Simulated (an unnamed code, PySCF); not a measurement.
# What CCSD(T) cost for C3H10BN

C3H10BN (SMILES CNB(C)C) has 15 atoms, and is taken here as neutral and with spin multiplicity 1. A run at the CCSD(T)/def2-TZVPP level (295 basis functions) took 15 min in the unnamed code, on 4 threads of an Arm Neoverse V2.

Neighbour distances include: C–N 1.44 Å, B–N 1.40 Å, B–C 1.58 Å, N–H 1.01 Å. Single points, run with the unnamed code. Each run used 4 threads of an Arm Neoverse V2.

| Method | Basis | Energy (hartree) | Correlation energy (hartree) | HOMO–LUMO gap (eV) | Dipole (D) | Wall time | Notes |
| --- | --- | --- | --- | --- | --- | --- | --- |
| BLYP-D4 | def2-TZVPP (295 functions) | −199.98412 | – | 6.08 | – | 2.6 s |  |
| revPBE-D4 | def2-TZVPP (295 functions) | −200.04024 | – | 6.21 | – | 2.6 s |  |
| B97M-V | def2-TZVPP (295 functions) | −200.08114 | – | 6.64 | – | 11 s |  |
| r²SCAN-D4 | def2-TZVPP (295 functions) | −199.94968 | – | 6.90 | 1.31 | 6.0 s | also forces |
| BHLYP-D4 | def2-TZVPP (295 functions) | −199.96309 | – | 10.01 | – | 3.5 s |  |
| HSE06-D4 | def2-TZVPP (295 functions) | −199.81794 | – | 7.49 | – | 3.8 s |  |
| PBE0-D4 | def2-TZVPP (295 functions) | −199.83129 | – | 8.25 | – | 3.4 s |  |
| PBE-QIDH | def2-TZVPP (295 functions) | −199.79682 | – | – | – | 7.0 s | 5 frozen orbitals |
| MP2 | def2-QZVPP (585 functions) | −199.60653 | −0.90408 | – | – | 35 s | 5 frozen orbitals |
| RPA@PBE | def2-TZVPP (295 functions) | −200.08277 | −1.43649 | – | – | 7.0 s | 5 frozen orbitals |
| CCSD(T) | def2-TZVPP (295 functions) | −199.63100 | −0.93821 | – | – | 15 min | 5 frozen orbitals |

At the same numerical settings on the same kind of machine, PBE-QIDH/def2-TZVPP took about 2.7 times as long as BLYP-D4/def2-TZVPP, RPA@PBE/def2-TZVPP about 2.7 times and CCSD(T)/def2-TZVPP about 340 times. No ratio to BLYP-D4/def2-TZVPP is drawn for r²SCAN-D4/def2-TZVPP or MP2/def2-QZVPP, since the runs differ in settings.

Another geometry was used too. Neighbour distances include: C–N 1.44 Å, B–N 1.40 Å, B–C 1.58 to 1.59 Å, N–H 1.01 Å. NMR calculations, computed with PySCF 2.14.0 (with in-house routines). Settings: pcSseg-1 (135 functions); density fitting. Each one ran with 1 thread of an Arm Neoverse V2.

| Method | Mean C shielding (ppm) | Mean H shielding (ppm) | HOMO–LUMO gap (eV) |
| --- | --- | --- | --- |
| PBE | 165.8 | 29.83 | 6.23 |
| PBE0 | 170.3 | 29.93 | 8.55 |

The CCSD(T)/def2-TZVPP run was launched with `dft run in.yaml --threads 4 --pin off --events-out ev --progress --plain --max-ram 10444MiB`.

Each time is the wall time of a single run on a shared host, where other jobs can slow it. The unnamed code was a development build of December 2026, and later builds may differ in speed. Unless noted, its times include a search for a lower state from other starts. The results hold for the settings shown, and need not be converged.
